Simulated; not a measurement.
# C3H3Na: results and run times by method

C3H3Na (SMILES CC#[C][Na]) has 7 atoms, and is taken here as neutral and with spin multiplicity 1. A run at the CCSD(T)/def2-TZVP level (143 basis functions) finished in 26 s, on 1 thread of an Intel Xeon Platinum 8488C (Sapphire Rapids).

Neighbour distances: Na–C 2.19 Å, C–C 1.23 to 1.46 Å, C–H 1.10 Å. Single points, computed with an electronic-structure code. Hardware for each run: 1 thread of an Intel Xeon Platinum 8488C (Sapphire Rapids).
- PBE0 (def2-TZVPD, 173 functions; also forces): 5.1 s; energy −278.13613 hartree, HOMO–LUMO gap 4.10 eV, dipole 6.96 D
- CCSD(T) (def2-TZVP, 143 functions; 4 frozen orbitals): 26 s; energy −277.87137 hartree, correlation energy −0.69456 hartree

No ratio is drawn from the two times, since the runs differ in settings.

Another geometry was used too. Neighbour distances: Na–C 2.16 Å, C–C 1.21 to 1.46 Å, C–H 1.09 Å. Single point, computed with an electronic-structure code. Settings: def2-SVP (72 functions); no search from other starts. r²SCAN-D4 took 1.3 s on 1 thread of an Intel Xeon Platinum 8488C (Sapphire Rapids). Result: energy −278.08933 hartree.

The CCSD(T)/def2-TZVP run was launched with `dft run input.yaml --threads 1 --pin off --max-ram 2610MiB --events-out events.jsonl --progress --plain --runs-dir runs`.

Times are wall-clock times, each measured once on a host shared with other jobs, which makes it rough. The program was a development build of December 2026, and later builds may differ in speed. Unless noted, its times include a search for a lower state from other starts. The results hold for the settings shown, and need not be converged.
